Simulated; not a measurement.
# The cost of calculations on CH10FNSi

CH10FNSi has 14 atoms, and is taken here as neutral and with spin multiplicity 1. A run at the CCSD(T)/def2-TZVPP level (275 basis functions) finished in 1.8 min, on 8 threads of an Arm Neoverse V2. Every run below took under five minutes.

Neighbour distances include: Si–C 1.86 Å, Si–H 1.49 Å, F–H 0.97 Å, N–H 1.01 Å. No bond of normal length joins CH6Si, HF and NH3, which come within 1.61 Å. The geometry need not be a minimum. Single points, computed with an electronic-structure code. Each one ran with 8 threads of an Arm Neoverse V2.

| Method | Basis | Energy (hartree) | Correlation energy (hartree) | HOMO–LUMO gap (eV) | Wall time | Notes |
| --- | --- | --- | --- | --- | --- | --- |
| BLYP-D4 | def2-TZVPP (275 functions) | −488.27389 | – | – | 1.2 s |  |
| PBE-D4 | def2-TZVPP (275 functions) | −487.94814 | – | – | 1.1 s |  |
| B97M-V | def2-TZVPP (275 functions) | −488.20557 | – | – | 4.4 s |  |
| r²SCAN-D4 | def2-TZVPP (275 functions) | −488.19866 | – | – | 2.3 s |  |
| HF | STO-3G (34 functions) | −480.54266 | – | – | 0.10 s |  |
| B3LYP-D4 | def2-TZVPP (275 functions) | −488.37850 | – | – | 1.4 s |  |
| PBE0-D4 | def2-TZVPP (275 functions) | −487.99406 | – | 9.36 | 1.5 s |  |
| ωB97M-V | def2-TZVPP (275 functions) | −488.20651 | – | – | 4.2 s |  |
| B2PLYP | def2-TZVPP (275 functions) | −488.06340 | – | – | 2.8 s | 8 frozen orbitals |
| MP2 | def2-QZVPP (541 functions) | −487.53932 | −0.89765 | – | 13 s | 8 frozen orbitals |
| RPA@PBE | def2-TZVPP (275 functions) | −487.97675 | −1.40136 | – | 3.1 s | 8 frozen orbitals |
| CCSD(T) | def2-TZVPP (275 functions) | −487.53544 | −0.91243 | – | 1.8 min | 8 frozen orbitals |

With matching settings and hardware, B2PLYP/def2-TZVPP took about 2.4 times as long as PBE-D4/def2-TZVPP, RPA@PBE/def2-TZVPP about 2.7 times and CCSD(T)/def2-TZVPP about 95 times. No ratio to PBE-D4/def2-TZVPP is drawn for MP2/def2-QZVPP, since the runs differ in settings.

The CCSD(T)/def2-TZVPP run was launched with `dft run in.yaml --threads 8 --pin off --events-out ev --progress --plain --max-ram 19148MiB`.

Times are wall-clock times, each measured once on a host shared with other jobs, which makes it rough. The program was a development build of December 2026, and later builds may differ in speed. Unless noted, its times include a search for a lower state from other starts. Results belong to these settings; their convergence is not shown here.
